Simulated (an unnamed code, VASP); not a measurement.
# Timings for Hg: PBE, HSE06 and more

The system is a crystal of composition Hg. A run at the HSE06 level (1 atom, 6×6×6 k mesh) took 15 s in the unnamed code, on 2 threads of an Arm Neoverse N1.

Cell: 1 atom, space group Fm-3m, edges of 3.332 Å, angles of 60°, 26.16 Å³ per atom. Single points with forces and stress, run with the unnamed code. Settings: no spin polarisation. Each one ran with 2 threads of an Arm Neoverse N1.

| Method | Basis | k mesh | Gap (eV) | Pressure (GPa) | Wall time | Notes |
| --- | --- | --- | --- | --- | --- | --- |
| PBE | PAW, 420 eV | 10×10×10 | none | 1.0 | 1.8 s | also bands on a path and fields on a grid |
| r²SCAN | PAW, 500 eV | 10×10×10 | none | 0.3 | 2.9 s | also bands on a path |
| HSE06 | PAW, 420 eV | 6×6×6 | none | 0.7 | 15 s | also fields on a grid |

No ratio to PBE is drawn for r²SCAN or HSE06, since the runs differ in settings.

Starting cell: 1 atom, space group Fm-3m, edges of 3.613 Å, angles of 60°, 33.34 Å³ per atom. Relaxations of cell and atoms, run with VASP 6.6.1. Settings: no spin polarisation.

| Method | Basis | k mesh | Relaxed volume (Å³/atom) | Gap (eV) | Hardware |
| --- | --- | --- | --- | --- | --- |
| PBE | PAW (Hg_sv_GW), 500 eV | 12×12×12 | 30.35 | none | 1 MPI rank, Intel Xeon Platinum 8375C (Ice Lake) |
| r²SCAN | PAW (Hg), 600 eV | 10×10×10 | 28.85 | none | 1 MPI rank, AMD EPYC 7R43 (Zen 3) |

The HSE06 run was launched with `dft run input.yaml --threads 2 --pin off --max-ram 2211MiB --backend cpu --events-out ev --progress --plain --runs-dir out`.

Each time is the wall time of a single run on a shared host, where other jobs can slow it. The unnamed code was a development build of December 2026, and later builds may differ in speed. Results belong to these settings; their convergence is not shown here.
